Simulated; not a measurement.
# How long does CCSD(T) take for CH3BOS?

CH3BOS has 7 atoms, and is taken here as neutral and with spin multiplicity 1. A run at the CCSD(T)/def2-TZVPP level (177 basis functions) needed 39 s, on 2 threads of an Arm Neoverse V2. Every run below took under a minute.

Neighbour distances include: S–O 1.71 Å, C–S 1.81 Å, B–S 2.26 Å, B–O 1.36 Å. Single points, run with an electronic-structure code. Settings: def2-TZVPP (177 functions). Each run used 2 threads of an Arm Neoverse V2.
- PBE-D4: 1.6 s; energy −537.90291 hartree
- r²SCAN-D4: 3.9 s; energy −538.13377 hartree
- B3LYP-D4: 2.4 s; energy −538.27020 hartree
- PBE0-D4: 2.5 s; energy −537.94112 hartree, HOMO–LUMO gap 5.39 eV
- ωB97M-V: 8.0 s; energy −538.16929 hartree
- CCSD(T) (8 frozen orbitals): 39 s; energy −537.48228 hartree, correlation energy −0.73011 hartree

With matching settings and hardware, r²SCAN-D4 took about 2.4 times as long as PBE-D4, ωB97M-V about 4.9 times and CCSD(T) about 23 times.

The CCSD(T) run was launched with `dft run in.yaml --threads 2 --pin off --events-out ev --progress --plain --max-ram 4352MiB`.

Times are wall-clock times, each measured once on a host shared with other jobs, which makes it rough. The times of the program are those of a development build of December 2026. Unless noted, its times include a search for a lower state from other starts. The results hold for the settings shown, and need not be converged.
